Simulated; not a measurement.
# Timings for Al49As48: PBEsol and HSE06

The system is a supercell of composition Al49As48 with a charge of +2 per cell. A run at the HSE06 level (97 atoms, 1×1×1 shifted k mesh) took 3.6 min, on one NVIDIA GB300 GPU and 8 threads of an Arm Neoverse V2. Every run below took under five minutes.

Cell: 97 atoms, edges of 12.012, 13.871 and 13.158 Å, angles of 90°, 22.60 Å³ per atom. Single point with forces, populations and analysis of states, run with an electronic-structure code. Settings: plane waves to 420 eV with PAW; a 1×1×1 shifted k mesh; spin-polarised; symmetry off. HSE06 took 3.6 min on one NVIDIA GB300 GPU and 8 threads of an Arm Neoverse V2. Result: largest force 0.106 eV/Å.

At one k point in this cell, the results of HSE06 may be off.

Starting cell: 97 atoms, edges of 12.012, 13.871 and 13.158 Å, angles of 90°, 22.60 Å³ per atom. Its atoms' positions may differ from those above. Relaxation of the atoms, computed with an electronic-structure code. Further output: populations. Settings: plane waves to 420 eV with PAW; a 1×1×1 shifted k mesh; spin-polarised; symmetry off. PBEsol took 26 s on one NVIDIA GB300 GPU and 8 threads of an Arm Neoverse V2. Result: gap 0.20 eV, net moment 1.00 μB.

The HSE06 run was launched with `dft run in.yaml --threads 8 --pin off --max-ram 118750MiB --runs-dir r --events-out ev --progress --plain --backend cuda --devices 0,`.

Each time is the wall time of a single run on a host shared with other jobs, which makes it rough. Other jobs may have used the GPU too. The program was a development build of December 2026, and later builds may differ in speed. With spin, its times can include a search for a lower state. Gaps lie between the cell's highest filled and lowest empty level on the k mesh. Results belong to these settings; their convergence is not shown here.
